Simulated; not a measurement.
# How long does r²SCAN take for LaRh2Ni3?

The system is a crystal of composition LaRh2Ni3. A relaxation of cell and atoms at the r²SCAN level (6 atoms, 8×8×8 k mesh) finished in 3.6 min, on 8 threads of an AMD EPYC 7R32 (Zen 2).

Starting cell: 6 atoms, space group Cmmm, edges of 5.092, 5.092 and 4.000 Å, angles of 90°, 90° and 116.9°, 15.42 Å³ per atom. Relaxations of cell and atoms, run with an electronic-structure code. Settings: an 8×8×8 k mesh.
- PBE (plane waves to 420 eV with PAW; no spin polarisation): 30 s on 8 threads of an Arm Neoverse V2; relaxed volume 15.65 Å³/atom, no gap
- PBEsol (plane waves to 420 eV with PAW; no spin polarisation): 29 s on 8 threads of an Arm Neoverse V2; relaxed volume 14.95 Å³/atom, no gap
- r²SCAN (plane waves to 500 eV with PAW; spin-polarised; also populations and fields on a grid): 3.6 min on 8 threads of an AMD EPYC 7R32 (Zen 2); relaxed volume 15.26 Å³/atom, no gap, net moment 0.74 μB

No ratio to PBE is drawn for r²SCAN, since the runs differ in hardware and settings.

The r²SCAN run was launched with `dft run input.yaml --threads 8 --pin off --max-ram 14336MiB --backend cpu --events-out ev --progress --plain --runs-dir out`.

Times are wall-clock times, each measured once on a shared host, where other jobs can slow it. The times of the program are those of a development build of December 2026. Some runs may not have reached the lowest state. Results belong to these settings; their convergence is not shown here.
